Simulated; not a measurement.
C3H7NO3S at 2 levels of theory: results, times and hardware

C3H7NO3S (SMILES N=CCCS(=O)(=O)O) has 15 atoms, and is taken here as neutral and with spin multiplicity 1. A run at the r²SCAN-D4/def2-SVP level (151 basis functions) finished in 2.2 s, on 4 threads of an Arm Neoverse V1. Every run below took under ten seconds.

Neighbour distances include: S–O 1.42 to 1.63 Å, C–S 1.80 Å, C–N 1.25 Å, C–C 1.50 to 1.51 Å. Single points, run with an electronic-structure code. Each one ran with 4 threads of an Arm Neoverse V1.

Method     Basis                     Energy (hartree)  Wall time  Notes
r²SCAN-D4  def2-SVP (151 functions)  −796.40112        2.2 s      no search from other starts
HF         STO-3G (51 functions)     −784.26831        0.22 s

No ratio is drawn from the two times, since the runs differ in settings.

The r²SCAN-D4/def2-SVP run was launched with:
    dft run input.yaml --threads 4 --pin off --max-ram 7830MiB --events-out events.jsonl --progress --plain --runs-dir runs

Times are wall-clock times, each measured once on a host shared with other jobs, which makes it rough. The program was a development build of December 2026, and later builds may differ in speed. Unless noted, its times include a search for a lower state from other starts. Results belong to these settings; their convergence is not shown here.
